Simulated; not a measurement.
How long does PBE0 take for CH5BrSn?

CH5BrSn has 8 atoms, and is taken here as neutral and with spin multiplicity 3, which need not be its ground state. A run at the PBE0-D4/def2-TZVP level (159 basis functions) needed 23 s, on 4 threads of an Arm Neoverse V1. Every run below took under a minute.

Neighbour distances: Sn–Br 2.53 Å, Sn–C 2.16 Å, Sn–H 1.73 Å, C–H 1.11 Å. Single points, run with an electronic-structure code. Settings: def2-TZVP (159 functions); unrestricted; no search from other starts; core potential. Hardware for each run: 4 threads of an Arm Neoverse V1.

Method     Energy (hartree)  Wall time  Notes
PBE-D4     −2828.98680       8.0 s      started from an earlier run
r²SCAN-D4  −2829.46809       20 s       started from an earlier run
PBE0-D4    −2829.08397       23 s

No ratio to PBE-D4 is drawn for r²SCAN-D4 or PBE0-D4, because of different settings or a start from an earlier run.

The PBE0-D4 run was launched with:
    dft run in.yaml --threads 4 --pin off --events-out ev --progress --plain --max-ram 3916MiB

Each time is the wall time of a single run on a host shared with other jobs, which makes it rough. The program was a development build of December 2026, and later builds may differ in speed. The results hold for the settings shown, and need not be converged.
